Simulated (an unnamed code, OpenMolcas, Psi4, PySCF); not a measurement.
How long does CCSD(T) take for COSe?

COSe (SMILES O=C=[Se]) has 3 atoms, and is taken here as neutral and with spin multiplicity 3, which need not be its ground state. A run at the CCSD(T)/def2-TZVP level (110 basis functions) needed 94 s in the unnamed code, on 1 thread of an Arm Neoverse V1.

Neighbour distances: C–Se 1.71 Å, C–O 1.15 Å. Single points, run with the unnamed code. Settings: unrestricted. Each run used 1 thread of an Arm Neoverse V1.

Method   Basis                      Energy (hartree)  Correlation energy (hartree)  Wall time  Notes
PBE      STO-3G (28 functions)      −2485.97334       –                             9.6 s
SVWN5    STO-3G (28 functions)      −2481.99500       –                             5.4 s
r²SCAN   STO-3G (28 functions)      −2486.55808       –                             15 s
HF       STO-3G (28 functions)      −2484.65015       –                             0.68 s
B3LYP    STO-3G (28 functions)      −2486.49206       –                             2.7 s
PBE0     STO-3G (28 functions)      −2486.19194       –                             2.4 s
ωB97M-V  STO-3G (28 functions)      −2486.60481       –                             43 s
B2PLYP   STO-3G (28 functions)      −2486.04276       –                             5.7 s      11 frozen orbitals
MP2      STO-3G (28 functions)      −2484.75838       −0.10823                      1.3 s      11 frozen orbitals
RPA@PBE  STO-3G (28 functions)      −2484.84138       −0.21470                      15 s       11 frozen orbitals
CCSD(T)  STO-3G (28 functions)      −2484.77995       −0.12979                      1.8 s      11 frozen orbitals
CCSD(T)  def2-TZVP (110 functions)  −2513.12444       −0.62858                      94 s       11 frozen orbitals
full CI  STO-3G (28 functions)      −2484.78558       –                             13 s       11 frozen orbitals

No ratio to PBE/STO-3G is drawn for the higher levels, because of different settings or searches for a lower state. MP2/STO-3G gives 83 % of the correlation energy of CCSD(T)/STO-3G.

The geometry is the same as above. Single points, run with Psi4 1.11. Settings: def2-TZVP (110 functions); unrestricted.

Method  Energy (hartree)  Correlation energy (hartree)  Dipole (D)  Hardware                                       Notes
PBE     −2514.30016       –                             1.94        1 thread, Intel Xeon 6975P-C (Granite Rapids)  also forces
M06-L   −2514.68833       –                             1.98        1 thread, Intel Xeon 6975P-C (Granite Rapids)  also forces
HF      −2512.48192       –                             2.26        1 thread, AMD EPYC 7R43 (Zen 3)                also forces
PBE0    −2514.35620       –                             1.95        1 thread, Intel Xeon 6975P-C (Granite Rapids)  also forces
B2PLYP  −2514.30692       –                             –           1 thread, AMD EPYC 7R43 (Zen 3)                11 frozen orbitals; density fitting for correlation
MP2     −2513.07346       −0.59154                      –           1 thread, AMD EPYC 7R43 (Zen 3)                11 frozen orbitals
MP3     −2513.07647       −0.59456                      –           1 thread, AMD EPYC 7R43 (Zen 3)                11 frozen orbitals

The geometry is the same as above. Single points, computed with PySCF 2.14.0. Settings: def2-TZVP (110 functions); unrestricted.

Method  Energy (hartree)  Dipole (D)  Hardware                   Notes
PBE     −2514.30016       1.94        1 thread, Arm Neoverse N1
r²SCAN  −2514.71073       2.03        1 thread, Arm Neoverse N1
PBE0    −2514.37005       2.12        1 thread, Arm Neoverse N1
B2PLYP  −2514.30691       –           1 thread, Arm Neoverse V2  11 frozen orbitals

The geometry is the same as above. Single points, computed with OpenMolcas 26.06. Settings: def2-TZVP (110 functions); unrestricted. Hardware for each run: 1 thread of an Arm Neoverse V2.

Method  Energy (hartree)  Dipole (D)
PBE     −2514.30016       1.94
r²SCAN  −2514.71057       2.03
HF      −2512.49586       2.54
B3LYP   −2514.81293       2.13

The CCSD(T)/def2-TZVP run was launched with:
    dft run in.yaml --threads 1 --pin off --max-ram 3480MiB --events-out events.jsonl --progress --plain --runs-dir runs

Times are wall-clock times, each measured once on a host shared with other jobs, which makes it rough. The unnamed code was a development build of December 2026, and later builds may differ in speed. Unless noted, its times include a search for a lower state from other starts. Results belong to these settings; their convergence is not shown here.
